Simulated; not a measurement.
# The cost of calculations on LiGeNH3F

LiGeNH3F has 7 atoms, and is taken here as neutral and with spin multiplicity 1. A run at the CCSD(T)/def2-TZVP level (142 basis functions) finished in 30 s, on 2 threads of an Arm Neoverse V2. Every run below took under a minute.

Neighbour distances include: Ge–F 2.01 Å, Ge–N 2.04 Å, Li–Ge 2.71 Å, Li–F 1.71 Å. Single points, run with an electronic-structure code. Each one ran with 2 threads of an Arm Neoverse V2.

| Method | Basis | Energy (hartree) | Correlation energy (hartree) | HOMO–LUMO gap (eV) | Dipole (D) | Wall time | Notes |
| --- | --- | --- | --- | --- | --- | --- | --- |
| PBE0 | def2-TZVPD (175 functions) | −2240.65857 | – | 4.91 | 4.98 | 4.2 s | also forces |
| CCSD(T) | def2-TZVP (142 functions) | −2239.41779 | −0.79824 | – | – | 30 s | 11 frozen orbitals |

No cost ratio is given, since the runs differ in settings.

Another geometry was used too. Neighbour distances include: Ge–F 2.21 Å, Ge–N 1.97 Å, Li–Ge 2.68 Å, Li–F 1.64 Å. Single point, run with an electronic-structure code. Settings: def2-SVP (84 functions); no search from other starts. r²SCAN-D4 took 1.5 s on 2 threads of an Arm Neoverse V2. Result: energy −2240.54834 hartree.

The CCSD(T)/def2-TZVP run was launched with `dft run input.yaml --threads 2 --pin off --max-ram 4350MiB --events-out events.jsonl --progress --plain --runs-dir runs`.

Times are wall-clock times, each measured once on a shared host, where other jobs can slow it. The times of the program are those of a development build of December 2026. Unless noted, its times include a search for a lower state from other starts. The results hold for the settings shown, and need not be converged.
